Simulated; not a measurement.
Nb4 at 9 levels of theory: results, times and hardware

Nb4 has 4 atoms, and is taken here as neutral and with spin multiplicity 5, which need not be its ground state. A run at the RPA@PBE/def2-TZVP level (160 basis functions) took 9.5 s, on 4 threads of an Arm Neoverse V2, building on an earlier run. Every run below took under five minutes.

Neighbour distances: Nb–Nb 2.44 to 2.79 Å. Single points, run with an electronic-structure code. Settings: unrestricted; no search from other starts. Hardware for each run: 4 threads of an Arm Neoverse V2.

Method      Basis                      Energy (hartree)  Correlation energy (hartree)  Wall time  Notes
BLYP-D4     def2-TZVP (160 functions)  −227.68108        –                             6.0 s      core potential; started from an earlier run
PBE-D4      def2-TZVP (160 functions)  −227.87988        –                             5.0 s      core potential; started from an earlier run
r²SCAN-D4   def2-TZVP (160 functions)  −227.85339        –                             14 s       core potential; started from an earlier run
HF          STO-3G (108 functions)     −14863.81980      –                             33 s
B3LYP-D4    def2-TZVP (160 functions)  −227.79097        –                             8.0 s      core potential; started from an earlier run
PBE0-D4     def2-TZVP (160 functions)  −227.66938        –                             22 s       core potential; started from an earlier run
r²SCAN0-D4  def2-TZVP (160 functions)  −227.62261        –                             47 s       core potential; started from an earlier run
B2PLYP      def2-TZVP (160 functions)  −227.39055        –                             74 s       no frozen orbitals; core potential; started from an earlier run
RPA@PBE     def2-TZVP (160 functions)  −227.26433        −2.27021                      9.5 s      no frozen orbitals; core potential; started from an earlier run

No ratio to PBE-D4/def2-TZVP is drawn for the higher levels, because of a start from an earlier run. ⟨S²⟩ of the unrestricted determinant reaches 10.47, against 6.00 for a pure spin state.

The RPA@PBE/def2-TZVP run was launched with:
    dft run in.yaml --threads 4 --pin off --events-out ev --progress --plain --max-ram 3916MiB

Times are wall-clock times, each measured once on a shared host, where other jobs can slow it. The times of the program are those of a development build of December 2026. The results hold for the settings shown, and need not be converged.
